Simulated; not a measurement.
# The cost of calculations on C2H7BrOSi

C2H7BrOSi (SMILES C[Si](C)(O)Br) has 12 atoms, and is taken here as neutral and with spin multiplicity 1. A run at the CCSD(T)/def2-SVP level (127 basis functions) needed 26 s, on 2 threads of an Arm Neoverse V2.

Neighbour distances include: Si–Br 2.27 Å, Si–O 1.68 Å, Si–C 1.87 to 1.88 Å, O–H 0.97 Å. Single points, run with an electronic-structure code. Each one ran with 2 threads of an Arm Neoverse V2.

| Method | Basis | Energy (hartree) | Correlation energy (hartree) | Wall time | Notes |
| --- | --- | --- | --- | --- | --- |
| MP2 | def2-TZVPP (281 functions) | −3017.23094 | −0.99503 | 9.3 s | 17 frozen orbitals |
| CCSD(T) | def2-SVP (127 functions) | −3016.49742 | −0.87086 | 26 s | 17 frozen orbitals |

No cost ratio is given, since the runs differ in settings.

Another geometry was used too. Neighbour distances include: Si–Br 2.25 Å, Si–O 1.62 Å, Si–C 1.89 Å, O–H 0.95 Å. Single point, computed with an electronic-structure code. Settings: def2-SVP (127 functions); no search from other starts. r²SCAN-D4 took 2.4 s on 2 threads of an Arm Neoverse V2. Result: energy −3018.78149 hartree, HOMO–LUMO gap 7.81 eV.

The CCSD(T)/def2-SVP run was launched with `dft run input.yaml --threads 2 --pin off --max-ram 5220MiB --events-out events.jsonl --progress --plain --runs-dir runs`.

Each time is the wall time of a single run on a host shared with other jobs, which makes it rough. The program was a development build of December 2026, and later builds may differ in speed. Unless noted, its times include a search for a lower state from other starts. The results hold for the settings shown, and need not be converged.
